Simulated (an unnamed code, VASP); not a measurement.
# LuSb: results and run times by method

The system is a crystal of composition LuSb. A run at the G₀W₀@PBE level (2 atoms, 4×4×4 k mesh) needed 9.2 min in VASP, with 1 MPI rank on an Intel Xeon.

Cell: 2 atoms, space group F-43m, edges of 4.811 Å, angles of 60°, 39.37 Å³ per atom. Single points, run with VASP 6.6.1. Settings: no spin polarisation.

| Method | Basis | k mesh | Gap (eV) | Pressure (GPa) | Wall time | Hardware | Notes |
| --- | --- | --- | --- | --- | --- | --- | --- |
| PBE | PAW (Lu, Sb), 600 eV | 4×4×4 | 1.53 | 0.8 | 18 s | 1 MPI rank, AMD EPYC (Zen 5) |  |
| r²SCAN | PAW (Lu, Sb), 660 eV | 4×4×4 | 1.90 | 0.5 | 84 s | 1 MPI rank, AMD EPYC (Zen 5) |  |
| HF | PAW (Lu, Sb), 520 eV | 4×4×4 | 10.52 | −11.0 | 48 min | 1 MPI rank, AMD EPYC (Zen 5) |  |
| HSE06 | PAW (Lu, Sb), 520 eV | 4×4×4 | 2.25 | 0.4 | 21 min | 1 MPI rank, AMD EPYC (Zen 5) |  |
| PBE0 | PAW (Lu, Sb), 520 eV | 4×4×4 | 2.95 | 0.3 | 25 min | 1 MPI rank, AMD EPYC (Zen 5) |  |
| G₀W₀@LDA | PAW (Lu, Sb_d_GW), 500 eV | 4×4×4 | 2.06 | – | 6.6 min | 1 MPI rank, AMD EPYC (Zen 5) | 65 bands; screening to 60 eV; PRECFOCK = Fast |
| G₀W₀@PBE | PAW (Lu, Sb_d_GW), 500 eV | 4×4×4 | 2.24 | – | 9.2 min | 1 MPI rank, Intel Xeon | 147 bands; screening to 80 eV; PRECFOCK = Fast |
| G₀W₀@PBEsol | PAW (Lu, Sb_d_GW), 500 eV | 2×2×2 | 1.95 | – | 2.9 min | 1 MPI rank, AMD EPYC (Zen 3) | 124 bands; screening to 100 eV; PRECFOCK = Fast |

At the same numerical settings on the same kind of machine, PBE0 took about 0.51 times as long as HF. A ratio under one can come from fewer iterations or a quieter host. No ratio to HF is drawn for G₀W₀@LDA, G₀W₀@PBE or G₀W₀@PBEsol, since the runs differ in hardware or settings. The 2.06 eV of G₀W₀@LDA is a quasiparticle gap; its starting point has 1.45 eV. The times of r²SCAN, HF, HSE06 and PBE0 include a first step with PBE, which took 18 s, 10 s, 11 s and 9.0 s. Of the 2.9 min for G₀W₀@PBEsol, the GW step itself took 47 s.

The cell is the same as above. Single points with forces and stress, computed with the unnamed code. Settings: a 4×4×4 k mesh; no spin polarisation.

| Method | Basis | Gap (eV) | Pressure (GPa) | Notes |
| --- | --- | --- | --- | --- |
| PBEsol | PAW, 420 eV | 1.48 | −1.1 |  |
| r²SCAN | PAW, 500 eV | 1.85 | 0.0 |  |
| HF | PAW, 420 eV | 7.21 | 5.9 | also bands on a path |
| HSE06 | PAW, 420 eV | 2.21 | 0.7 |  |

From PBEsol to HSE06 the gap goes from 1.48 to 2.21 eV.

The starting cell is the same as above. Relaxation of cell and atoms, computed with the unnamed code. Settings: plane waves to 420 eV with PAW; a 4×4×4 k mesh; no spin polarisation. HSE06 result: relaxed volume 40.00 Å³/atom, gap 2.23 eV.

Starting cell: 2 atoms, space group F-43m, edges of 4.840 Å, angles of 60°, 40.08 Å³ per atom. Relaxations of cell and atoms, run with VASP 6.6.1. Settings: a 6×6×6 k mesh; no spin polarisation. Each run used 1 MPI rank on an Intel Xeon.

| Method | Basis | Relaxed volume (Å³/atom) | Gap (eV) | Wall time |
| --- | --- | --- | --- | --- |
| PBEsol | PAW (Lu, Sb), 600 eV | 38.52 | 1.44 | 1.9 min |
| r²SCAN | PAW (Lu, Sb), 660 eV | 39.62 | 1.84 | 12 min |

No cost ratio is given, since the runs differ in settings. The time of r²SCAN includes a first relaxation with PBE, which took 2.6 min.

Each step of the G₀W₀@PBE run was launched with `mpirun -np 1 vasp_std > vasp.out`.

Times are wall-clock times, each measured once on a host shared with other jobs, which makes it rough. Gaps are read on the k mesh, which can miss the band edges. The 2×2×2 mesh is coarse, and a denser one would cost more. Results belong to these settings; their convergence is not shown here.
